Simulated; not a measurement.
# CH4BeGeSi: results and run times by method

CH4BeGeSi has 8 atoms, and is taken here as neutral and with spin multiplicity 1. A run at the r²SCAN-D4/def2-SVP level (93 basis functions) took 1.6 s, on 2 threads of an Arm Neoverse V2. Every run below took under ten seconds.

Neighbour distances include: Ge–Si 2.74 Å, Ge–C 2.02 Å, Be–Ge 2.24 Å, Si–C 1.88 Å. Single points, run with an electronic-structure code. Hardware for each run: 2 threads of an Arm Neoverse V2.

| Method | Basis | Energy (hartree) | Wall time | Notes |
| --- | --- | --- | --- | --- |
| r²SCAN-D4 | def2-SVP (93 functions) | −2421.19101 | 1.6 s | no search from other starts |
| HF | STO-3G (41 functions) | −2391.44109 | 0.18 s |  |

No ratio is drawn from the two times, since the runs differ in settings.

The r²SCAN-D4/def2-SVP run was launched with `dft run input.yaml --threads 2 --pin off --max-ram 4350MiB --events-out events.jsonl --progress --plain --runs-dir runs`.

Times are wall-clock times, each measured once on a host shared with other jobs, which makes it rough. The program was a development build of December 2026, and later builds may differ in speed. Unless noted, its times include a search for a lower state from other starts. The results hold for the settings shown, and need not be converged.
